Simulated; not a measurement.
CH5LiSi at 6 levels of theory: results, times and hardware

CH5LiSi has 8 atoms, and is taken here as neutral and with spin multiplicity 1. A run at the CCSD(T)/def2-TZVPP level (162 basis functions) finished in 48 s, on 2 threads of an AMD EPYC 7571. Every run below took under a minute.

Neighbour distances include: Si–C 1.78 Å, Li–Si 2.44 Å, Li–C 2.00 Å, Si–H 1.61 Å. No bond of normal length joins CH3LiSi and H2, which come within 2.03 Å. Single points, run with an electronic-structure code. Settings: def2-TZVPP (162 functions). Hardware for each run: 2 threads of an AMD EPYC 7571.

Method     Energy (hartree)  Correlation energy (hartree)  HOMO–LUMO gap (eV)  Wall time  Notes
PBE-D4     −337.84675        –                             –                   6.0 s
r²SCAN-D4  −338.01689        –                             –                   9.5 s
B3LYP-D4   −338.12384        –                             –                   7.0 s
PBE0-D4    −337.88250        –                             4.97                6.0 s
ωB97M-V    −338.01353        –                             –                   22 s
CCSD(T)    −337.52371        −0.42541                      –                   48 s       6 frozen orbitals

On like hardware and at like settings, r²SCAN-D4 took about 1.6 times as long as PBE-D4, ωB97M-V about 3.6 times and CCSD(T) about 7.9 times.

The CCSD(T) run was launched with:
    dft run in.yaml --threads 2 --pin off --events-out ev --progress --plain --max-ram 4352MiB

Each time is the wall time of a single run on a shared host, where other jobs can slow it. The times of the program are those of a development build of December 2026. Unless noted, its times include a search for a lower state from other starts. The results hold for the settings shown, and need not be converged.
